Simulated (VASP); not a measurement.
# CuAl3P3 at 2 levels of theory: results, times and hardware

The system is a slab of composition CuAl3P3. A run at the r²SCAN level (7 atoms, 9×9×1 k mesh) needed 31 min in VASP, with 1 MPI rank on an Intel Xeon 6975P-C (Granite Rapids).

Cell: 7 atoms, edges of 3.874, 3.874 and 26.117 Å, angles of 90°, 90° and 120°. Single point with forces, stress, populations and fields on a grid, computed with VASP 6.6.1. Settings: plane waves to 580 eV with PAW (Al, Cu, P); a 9×9×1 k mesh; spin-polarised. r²SCAN took 31 min with 1 MPI rank on an Intel Xeon 6975P-C (Granite Rapids). Result: no gap, largest force 0.727 eV/Å, net moment 1.00 μB.

The forces show that the atoms are well away from equilibrium. The time of r²SCAN includes a first step with PBE, which took 11 min.

Another structure of this composition: 7 atoms, edges of 3.874, 3.874 and 25.848 Å, angles of 90°. Single point with forces, stress and populations, computed with VASP 6.6.1. Settings: plane waves to 520 eV with PAW (Al, Cu, P); a 7×7×1 k mesh; spin-polarised. PBEsol took 24 min with 1 MPI rank on an Intel Xeon Platinum 8259CL (Cascade Lake). Result: no gap, largest force 0.622 eV/Å, net moment 0.27 μB.

The forces show that the atoms are well away from equilibrium.

Each step of the r²SCAN run was launched with `mpirun -np 1 vasp_std > vasp.out`.

Each time is the wall time of a single run on a host shared with other jobs, which makes it rough. Results belong to these settings; their convergence is not shown here.
